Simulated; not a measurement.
# Timings for CSi5: PBE, PBE0 and more

CSi5 has 6 atoms, and is taken here with a charge of +1 and with spin multiplicity 2. A run at the PBE0-D4/def2-TZVP level (216 basis functions) needed 16 s, on 4 threads of an Intel Xeon 6975P-C (Granite Rapids). Every run below took under a minute.

Neighbour distances: Si–Si 2.44 to 2.55 Å, Si–C 1.90 to 2.26 Å. Single points, run with an electronic-structure code. Settings: def2-TZVP (216 functions); unrestricted; no search from other starts. Hardware for each run: 4 threads of an Intel Xeon 6975P-C (Granite Rapids).

| Method | Energy (hartree) | Wall time | Notes |
| --- | --- | --- | --- |
| PBE-D4 | −1484.52474 | 3.2 s | started from an earlier run |
| B97M-V | −1484.91192 | 22 s | started from an earlier run |
| PBE0-D4 | −1484.63087 | 16 s |  |

No ratio to PBE-D4 is drawn for B97M-V or PBE0-D4, because of different settings or a start from an earlier run.

The PBE0-D4 run was launched with `dft run in.yaml --threads 4 --pin off --events-out ev --progress --plain --max-ram 4787MiB`.

Times are wall-clock times, each measured once on a shared host, where other jobs can slow it. The times of the program are those of a development build of December 2026. The results hold for the settings shown, and need not be converged.
